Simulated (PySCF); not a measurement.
# GeSi2NH9O at 2 levels of theory: results, times and hardware

GeSi2NH9O (SMILES [SiH3][NH][GeH2][O][SiH3]) has 14 atoms, and is taken here as neutral and with spin multiplicity 1. An NMR calculation at the PBE0/pcSseg-1 level (168 basis functions) took 20 s in PySCF, on 1 thread of an Arm Neoverse V1. Every run below took under five minutes.

Neighbour distances include: Ge–O 1.78 Å, Ge–N 1.82 Å, Si–O 1.65 Å, Si–N 1.74 Å. NMR calculations, computed with PySCF 2.14.0 (with in-house routines). Settings: density fitting. Hardware for each run: 1 thread of an Arm Neoverse V1.

| Method | Basis | Mean H shielding (ppm) | HOMO–LUMO gap (eV) | Wall time | Notes |
| --- | --- | --- | --- | --- | --- |
| PBE | pcSseg-2 (347 functions) | 26.39 | 5.33 | 86 s |  |
| PBE0 | pcSseg-1 (168 functions) | 26.72 | 7.79 | 20 s | continuum solvent, tetrahydrofuran |

No cost ratio is given, since the runs differ in settings.

Times are wall-clock times, each measured once on a host shared with other jobs, which makes it rough. The results hold for the settings shown, and need not be converged.
